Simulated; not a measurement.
# CH4ClF2NSi: results and run times by method

CH4ClF2NSi (SMILES NC(F)[SiH](F)Cl) has 10 atoms, and is taken here as neutral and with spin multiplicity 1. A run at the CCSD(T)/def2-TZVPP level (264 basis functions) took 4.9 min, on 4 threads of an Arm Neoverse V2.

Neighbour distances include: Si–Cl 2.04 Å, Si–F 1.59 Å, Si–C 1.89 Å, C–F 1.41 Å. Single points, run with an electronic-structure code. Each one ran with 4 threads of an Arm Neoverse V2.

| Method | Basis | Energy (hartree) | Correlation energy (hartree) | HOMO–LUMO gap (eV) | Dipole (D) | Wall time | Notes |
| --- | --- | --- | --- | --- | --- | --- | --- |
| LDA | def2-TZVPP (264 functions) | −1040.19647 | – | 6.12 | – | 1.4 s |  |
| revPBE-D4 | def2-TZVPP (264 functions) | −1044.69594 | – | 6.24 | – | 2.3 s |  |
| B97M-V | def2-TZVPP (264 functions) | −1044.64362 | – | 6.91 | – | 12 s |  |
| r²SCAN-D4 | def2-TZVPP (264 functions) | −1044.73171 | – | 6.95 | 2.51 | 6.0 s | also forces |
| HSE06-D4 | def2-TZVPP (264 functions) | −1044.32555 | – | 7.81 | – | 4.2 s |  |
| PBE0-D4 | def2-TZVPP (264 functions) | −1044.35323 | – | 8.60 | – | 3.8 s |  |
| r²SCANh-D4 | def2-TZVPP (264 functions) | −1044.71299 | – | 7.81 | – | 7.0 s |  |
| PBE-QIDH | def2-TZVPP (264 functions) | −1044.14352 | – | – | – | 6.5 s | 14 frozen orbitals |
| MP2 | def2-TZVPD (279 functions) | −1043.69211 | −1.46088 | – | – | 22 s | no frozen orbitals; also forces |
| RPA@PBE | def2-TZVPP (264 functions) | −1044.01739 | −1.86328 | – | – | 6.5 s | 14 frozen orbitals |
| CCSD(T) | def2-TZVPP (264 functions) | −1043.49704 | −1.26533 | – | – | 4.9 min | 14 frozen orbitals |

At the same numerical settings on the same kind of machine, PBE-QIDH/def2-TZVPP took about 4.5 times as long as LDA/def2-TZVPP, RPA@PBE/def2-TZVPP about 4.5 times and CCSD(T)/def2-TZVPP about 200 times. No ratio to LDA/def2-TZVPP is drawn for r²SCAN-D4/def2-TZVPP or MP2/def2-TZVPD, since the runs differ in settings.

The CCSD(T)/def2-TZVPP run was launched with `dft run in.yaml --threads 4 --pin off --events-out ev --progress --plain --max-ram 10444MiB`.

Each time is the wall time of a single run on a shared host, where other jobs can slow it. The program was a development build of December 2026, and later builds may differ in speed. Unless noted, its times include a search for a lower state from other starts. The results hold for the settings shown, and need not be converged.
